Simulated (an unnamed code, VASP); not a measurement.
# Timings for KLuO2: PBE and r²SCAN

The system is a crystal of composition KLuO2. A run at the r²SCAN level (8 atoms, 6×6×3 k mesh) needed 11 min in VASP, with 1 MPI rank on an Intel Xeon.

Starting cell: 8 atoms, space group P4/nmm, edges of 4.508, 4.508 and 8.720 Å, angles of 90°, 22.15 Å³ per atom. Relaxation of cell and atoms, run with the unnamed code. Settings: plane waves to 420 eV with PAW; a 3×3×2 k mesh; no spin polarisation; PBE. Result: relaxed volume 16.14 Å³/atom, gap 1.83 eV.

Another cell: 8 atoms, space group P4/nmm, edges of 4.028, 4.028 and 8.359 Å, angles of 90°, 16.96 Å³ per atom. Single point with forces and stress, run with VASP 6.6.1. Settings: plane waves to 660 eV with PAW (K_sv, Lu, O); a 6×6×3 k mesh; no spin polarisation. r²SCAN took 11 min with 1 MPI rank on an Intel Xeon. Result: gap 3.07 eV, pressure 10.3 GPa, largest force 4.249 eV/Å.

The forces show that the atoms are well away from equilibrium. The time of r²SCAN includes a first step with PBE, which took 4.0 min.

Each step of the r²SCAN run was launched with `mpirun -np 1 vasp_std > vasp.out`.

Each time is the wall time of a single run on a shared host, where other jobs can slow it. The unnamed code was a development build of December 2026. Gaps are read on the k mesh, which can miss the band edges. The results hold for the settings shown, and need not be converged.
